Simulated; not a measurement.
# How long does HSE06 take for CoGa11O17?

The system is a supercell of composition CoGa11O17. A run at the HSE06 level (29 atoms, 1×1×1 shifted k mesh) finished in 42 s, on 8 threads of an Arm Neoverse V1, building on an earlier run. Every run below took under a minute.

Cell: 29 atoms, edges of 9.250, 5.877 and 6.416 Å, angles of 103.3°, 103.9° and 90°, 11.34 Å³ per atom. Single points with forces, run with an electronic-structure code. Settings: a 1×1×1 shifted k mesh; no spin polarisation. Each one ran with 8 threads of an Arm Neoverse V1.

| Method | Basis | Gap (eV) | Largest force (eV/Å) | Wall time | Notes |
| --- | --- | --- | --- | --- | --- |
| PBE | PAW (an earlier set), 550 eV | 0.98 | 0.011 | 4.4 s |  |
| r²SCAN | PAW (an earlier set), 500 eV | 1.59 | 0.386 | 5.6 s |  |
| HSE06 | PAW (an earlier set), 420 eV | 2.63 | 0.682 | 42 s | started from an earlier run; also populations and analysis of states |

No ratio to PBE is drawn for r²SCAN or HSE06, since the runs differ in settings. At one k point in this cell, the results of HSE06 may be off.

The HSE06 run was launched with `dft run input.yaml --threads 8 --pin off --max-ram 19783MiB --backend cpu --events-out ev --progress --plain --runs-dir out`.

Each time is the wall time of a single run on a shared host, where other jobs can slow it. The program was a development build of December 2026, and later builds may differ in speed. Gaps lie between the cell's highest filled and lowest empty level on the k mesh. The 1×1×1 mesh is coarse, and a denser one would cost more. The results hold for the settings shown, and need not be converged.
